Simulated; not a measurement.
# Timings for CH13GaSi2Sn2: LDA, CCSD(T) and more

CH13GaSi2Sn2 (SMILES [SiH3][SiH2][CH2][SnH2][SnH2][GaH2]) has 19 atoms, and is taken here as neutral and with spin multiplicity 1. A run at the CCSD(T)/def2-TZVPP level (445 basis functions) finished in 47 s, on one NVIDIA H100 GPU and 4 threads of an AMD EPYC 7R13 (Zen 3). Every run below took under a minute.

Neighbour distances include: Sn–Sn 2.79 Å, Ga–Sn 2.63 Å, Sn–C 2.17 Å, Si–Si 2.35 Å. Single points, computed with an electronic-structure code. Settings: core potential. Each run used one NVIDIA H100 GPU and 4 threads of an AMD EPYC 7R13 (Zen 3).

| Method | Basis | Energy (hartree) | Correlation energy (hartree) | HOMO–LUMO gap (eV) | Dipole (D) | Wall time | Notes |
| --- | --- | --- | --- | --- | --- | --- | --- |
| LDA | def2-TZVPP (445 functions) | −2971.89585 | – | 3.72 | – | 9.0 s |  |
| revPBE-D4 | def2-TZVPP (445 functions) | −2978.24809 | – | 3.87 | – | 9.0 s |  |
| B97M-V | def2-TZVPP (445 functions) | −2977.88216 | – | 4.21 | – | 7.0 s |  |
| r²SCAN-D4 | def2-TZVPP (445 functions) | −2978.46169 | – | 4.27 | 2.31 | 8.0 s | also forces |
| CAM-B3LYP-D4 | def2-TZVPP (445 functions) | −2978.46678 | – | 7.61 | – | 8.0 s |  |
| HSE06-D4 | def2-TZVPP (445 functions) | −2977.84088 | – | 4.78 | – | 4.5 s |  |
| PBE0-D4 | def2-TZVPP (445 functions) | −2977.86324 | – | 5.52 | – | 3.4 s |  |
| B2PLYP | def2-TZVPP (445 functions) | −2977.29905 | – | – | – | 7.0 s | 28 frozen orbitals |
| MP2 | def2-QZVPP (840 functions) | −2975.38177 | −2.05646 | – | – | 20 s | 28 frozen orbitals |
| RPA@PBE | def2-TZVPP (445 functions) | −2975.34263 | −2.20138 | – | – | 7.0 s | 28 frozen orbitals |
| CCSD(T) | def2-TZVPP (445 functions) | −2974.72647 | −1.46447 | – | – | 47 s | 28 frozen orbitals |

No ratio to LDA/def2-TZVPP is drawn for the higher levels, because of different settings or a GPU on a shared host.

The CCSD(T)/def2-TZVPP run was launched with `dft run in.yaml --threads 4 --pin off --events-out ev --progress --plain --max-ram 66560MiB --backend cuda --devices 0, --max-vram 37GiB`.

Each time is the wall time of a single run on a host shared with other jobs, which makes it rough. Other jobs may have used the GPU too. The program was a development build of December 2026, and later builds may differ in speed. Unless noted, its times include a search for a lower state from other starts. Results belong to these settings; their convergence is not shown here.
